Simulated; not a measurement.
# CH3BSi: results and run times by method

CH3BSi has 6 atoms, and is taken here as neutral and with spin multiplicity 1. A run at the CCSD(T)/def2-TZVPP level (146 basis functions) needed 8.5 s, on 2 threads of an Arm Neoverse V1. Every run below took under ten seconds.

Neighbour distances include: Si–C 1.75 Å, B–Si 2.12 Å, B–C 1.45 Å, Si–H 1.74 Å. Single points, run with an electronic-structure code. Settings: def2-TZVPP (146 functions). Each one ran with 2 threads of an Arm Neoverse V1.
- PBE-D4: 1.1 s; energy −353.98059 hartree
- r²SCAN-D4: 2.5 s; energy −354.15069 hartree
- B3LYP-D4: 1.6 s; energy −354.25544 hartree
- PBE0-D4: 1.5 s; energy −354.01599 hartree, HOMO–LUMO gap 5.61 eV
- ωB97M-V: 4.9 s; energy −354.17115 hartree
- CCSD(T) (7 frozen orbitals): 8.5 s; energy −353.61323 hartree, correlation energy −0.41897 hartree

With matching settings and hardware, r²SCAN-D4 took about 2.3 times as long as PBE-D4, ωB97M-V about 4.4 times and CCSD(T) about 7.7 times.

The CCSD(T) run was launched with `dft run in.yaml --threads 2 --pin off --events-out ev --progress --plain --max-ram 4352MiB`.

Each time is the wall time of a single run on a shared host, where other jobs can slow it. The program was a development build of December 2026, and later builds may differ in speed. Unless noted, its times include a search for a lower state from other starts. Results belong to these settings; their convergence is not shown here.
